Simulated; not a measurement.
# Timings for C2H3BSi: PBE, CCSD(T) and more

C2H3BSi has 7 atoms, and is taken here as neutral and with spin multiplicity 1. A run at the CCSD(T)/def2-TZVPP level (177 basis functions) finished in 32 s, on 2 threads of an Arm Neoverse V1.

Neighbour distances include: Si–C 1.96 to 2.00 Å, B–Si 2.02 Å, C–C 1.28 Å, B–C 1.47 Å. Single points, run with an electronic-structure code. Settings: def2-TZVPP (177 functions). Each one ran with 2 threads of an Arm Neoverse V1.
- PBE-D4: 2.1 s; energy −391.96551 hartree
- r²SCAN-D4: 4.2 s; energy −392.16616 hartree
- B3LYP-D4: 2.9 s; energy −392.29064 hartree
- PBE0-D4: 2.7 s; energy −392.00280 hartree, HOMO–LUMO gap 4.52 eV
- ωB97M-V: 9.0 s; energy −392.19383 hartree
- CCSD(T) (8 frozen orbitals): 32 s; energy −391.56426 hartree, correlation energy −0.56047 hartree

At the same numerical settings on the same kind of machine, r²SCAN-D4 took about 2.0 times as long as PBE-D4, ωB97M-V about 4.4 times and CCSD(T) about 16 times.

The CCSD(T) run was launched with `dft run in.yaml --threads 2 --pin off --events-out ev --progress --plain --max-ram 4352MiB`.

Each time is the wall time of a single run on a shared host, where other jobs can slow it. The program was a development build of December 2026, and later builds may differ in speed. Unless noted, its times include a search for a lower state from other starts. Results belong to these settings; their convergence is not shown here.
